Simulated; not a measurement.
# What BLYP and r²SCAN cost for C4H6O2

C4H6O2 (SMILES C=CCC(=O)O) has 12 atoms, and is taken here as neutral and with spin multiplicity 3, which need not be its ground state. A run at the r²SCAN-D4/def2-SVP level (114 basis functions) took 3.3 s, on 4 threads of an Arm Neoverse V1. Every run below took under a minute.

Neighbour distances: C–O 1.20 to 1.34 Å, C–C 1.32 to 1.51 Å, O–H 0.97 Å, C–H 1.08 to 1.10 Å. Single point, computed with an electronic-structure code. Settings: def2-SVP (114 functions); unrestricted; no search from other starts. r²SCAN-D4 took 3.3 s on 4 threads of an Arm Neoverse V1. Result: energy −305.92267 hartree.

Another geometry was used too. Neighbour distances: C–O 0.95 to 1.56 Å, C–C 1.38 to 1.74 Å, O–H 1.21 Å, C–H 0.90 to 1.27 Å. The geometry need not be a minimum. Single point with forces, computed with an electronic-structure code. Settings: cc-pVTZ (264 functions); restricted open-shell. BLYP-D3(BJ)-ATM took 20 s on 4 threads of an Arm Neoverse V1. Result: energy −305.85585 hartree, dipole 4.23 D.

The r²SCAN-D4/def2-SVP run was launched with `dft run input.yaml --threads 4 --pin off --max-ram 8700MiB --events-out events.jsonl --progress --plain --runs-dir runs`.

Each time is the wall time of a single run on a host shared with other jobs, which makes it rough. The program was a development build of December 2026, and later builds may differ in speed. Unless noted, its times include a search for a lower state from other starts. Results belong to these settings; their convergence is not shown here.
